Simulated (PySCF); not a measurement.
# The cost of calculations on C6H13NP

C6H13NP (SMILES CC[P+]1(N(C)C)C=C1) has 21 atoms, and is taken here with a charge of +1 and with spin multiplicity 1. An NMR calculation at the PBE0/pcSseg-1 level (208 basis functions) finished in 39 s in PySCF, on 1 thread of an Arm Neoverse V1. Every run below took under a minute.

Neighbour distances include: P–N 1.64 Å, C–P 1.73 to 1.80 Å, C–N 1.46 Å, C–C 1.34 to 1.52 Å. NMR calculations, run with PySCF 2.14.0 (with in-house routines). Settings: pcSseg-1 (208 functions); density fitting. Hardware for each run: 1 thread of an Arm Neoverse V1.

| Method | Mean C shielding (ppm) | Mean H shielding (ppm) | HOMO–LUMO gap (eV) | Wall time | Notes |
| --- | --- | --- | --- | --- | --- |
| KT2 | 117.2 | 27.81 | 3.73 | 55 s |  |
| PBE0 | 115.9 | 27.94 | 6.05 | 39 s | continuum solvent, dimethylsulfoxide |

No cost ratio is given, since the runs differ in settings.

Times are wall-clock times, each measured once on a shared host, where other jobs can slow it. The results hold for the settings shown, and need not be converged.
